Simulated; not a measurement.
Si126: results and run times by method

The system is a supercell of composition Si126. A run at the HSE06 level (126 atoms, 1×1×1 shifted k mesh) took 3.6 min, on one NVIDIA H100 GPU and 4 threads of an AMD EPYC 7R13 (Zen 3). Every run below took under five minutes.

Cell: 126 atoms, edges of 15.366 Å, angles of 60°, 20.36 Å³ per atom. Single points with forces, populations and analysis of states, run with an electronic-structure code. Settings: a 1×1×1 shifted k mesh; spin-polarised; symmetry off. Each one ran with one NVIDIA H100 GPU and 4 threads of an AMD EPYC 7R13 (Zen 3).

Method  Basis        Gap (eV)  Largest force (eV/Å)  Net moment (μB)  Wall time
r²SCAN  PAW, 500 eV  0.43      0.129                 2.00             40 s
HSE06   PAW, 420 eV  –         0.110                 –                3.6 min

No ratio is drawn from the two times, since the runs differ in settings. At one k point in this cell, the results of HSE06 may be off.

The HSE06 run was launched with:
    dft run in.yaml --threads 4 --pin off --max-ram 42750MiB --runs-dir r --events-out ev --progress --plain --backend cuda --devices 0, --max-vram 37GiB

Times are wall-clock times, each measured once on a host shared with other jobs, which makes it rough. Other jobs may have used the GPU too. The times of the program are those of a development build of December 2026. With spin, its times can include a search for a lower state. Gaps lie between the cell's highest filled and lowest empty level on the k mesh. The results hold for the settings shown, and need not be converged.
